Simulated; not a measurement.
What r²SCAN and CCSD(T) cost for CH6GeO2Si

CH6GeO2Si (SMILES O=[C]([GeH3])O[SiH3]) has 11 atoms, and is taken here as neutral and with spin multiplicity 1. A run at the CCSD(T)/def2-SVP level (122 basis functions) finished in 15 s, on 2 threads of an Intel Xeon at 2.7 GHz. Every run below took under a minute.

Neighbour distances include: Ge–C 2.01 Å, Si–O 1.73 Å, C–O 1.21 to 1.35 Å, Ge–H 1.54 Å. Single points, computed with an electronic-structure code. Each run used 2 threads of an Intel Xeon at 2.7 GHz.

Method   Basis                       Energy (hartree)  Correlation energy (hartree)  Wall time  Notes
MP2      def2-TZVPP (267 functions)  −2556.51796       −1.00505                      8.4 s      17 frozen orbitals
CCSD(T)  def2-SVP (122 functions)    −2555.80055       −0.88793                      15 s       17 frozen orbitals

No cost ratio is given, since the runs differ in settings.

Another geometry was used too. Neighbour distances include: Ge–C 1.98 Å, Si–O 1.68 Å, C–O 1.20 to 1.32 Å, Ge–H 1.49 Å. Single point, computed with an electronic-structure code. Settings: def2-SVP (122 functions); no search from other starts. r²SCAN-D4 took 3.3 s on 2 threads of an Intel Xeon at 2.7 GHz. Result: energy −2558.04964 hartree.

The CCSD(T)/def2-SVP run was launched with:
    dft run input.yaml --threads 2 --pin off --max-ram 4350MiB --events-out events.jsonl --progress --plain --runs-dir runs

Each time is the wall time of a single run on a shared host, where other jobs can slow it. The times of the program are those of a development build of December 2026. Unless noted, its times include a search for a lower state from other starts. Results belong to these settings; their convergence is not shown here.
